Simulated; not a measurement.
What PBE and MP2 cost for C2H3F2

C2H3F2 has 7 atoms, and is taken here with a charge of −1 and with spin multiplicity 1. A run at the MP2/def2-TZVP level (142 basis functions) finished in 1.8 s, on 1 thread of an Arm Neoverse V2. Every run below took under ten seconds.

Neighbour distances: C–F 1.40 Å, C–C 1.46 Å, C–H 1.11 to 1.13 Å. Single points, run with an electronic-structure code. Settings: def2-TZVP (142 functions). Hardware for each run: 1 thread of an Arm Neoverse V2.

Method   Energy (hartree)  Correlation energy (hartree)  Wall time  Notes
PBE      −277.48830        –                             1.8 s
r²SCAN   −277.64960        –                             3.9 s
HF       −276.40035        –                             0.97 s
B3LYP    −277.78562        –                             2.5 s
PBE0-D4  −277.49472        –                             2.4 s
ωB97M-V  −277.69196        –                             8.7 s
MP2      −277.24742        −0.84707                      1.8 s      4 frozen orbitals

On like hardware and at like settings, r²SCAN took about 2.2 times as long as PBE, ωB97M-V about 4.8 times and MP2 about as long.

The MP2 run was launched with:
    dft run molecule.yaml --threads 1 --pin off --max-ram 3480MiB --events-out events.jsonl --progress --plain --runs-dir runs

Times are wall-clock times, each measured once on a shared host, where other jobs can slow it. The program was a development build of December 2026, and later builds may differ in speed. Unless noted, its times include a search for a lower state from other starts. The results hold for the settings shown, and need not be converged.
